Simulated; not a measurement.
# Timings for C3H3GaLi: HF and r²SCAN

C3H3GaLi has 8 atoms, and is taken here with a charge of −1 and with spin multiplicity 1. A run at the r²SCAN-D4/def2-SVPD level (134 basis functions) finished in 3.6 s, on 2 threads of an Arm Neoverse V1. Every run below took under ten seconds.

Neighbour distances include: Ga–C 2.13 to 2.18 Å, C–C 1.31 to 1.35 Å, Li–C 2.08 to 2.12 Å, C–H 1.09 to 1.11 Å. Single points, computed with an electronic-structure code. Each one ran with 2 threads of an Arm Neoverse V1.
- r²SCAN-D4 (def2-SVPD, 134 functions; no search from other starts): 3.6 s; energy −2048.01401 hartree
- HF (STO-3G, 41 functions): 0.83 s; energy −2021.92294 hartree

No cost ratio is given, since the runs differ in settings.

The r²SCAN-D4/def2-SVPD run was launched with `dft run input.yaml --threads 2 --pin off --max-ram 4350MiB --events-out events.jsonl --progress --plain --runs-dir runs`.

Times are wall-clock times, each measured once on a host shared with other jobs, which makes it rough. The program was a development build of December 2026, and later builds may differ in speed. Unless noted, its times include a search for a lower state from other starts. Results belong to these settings; their convergence is not shown here.
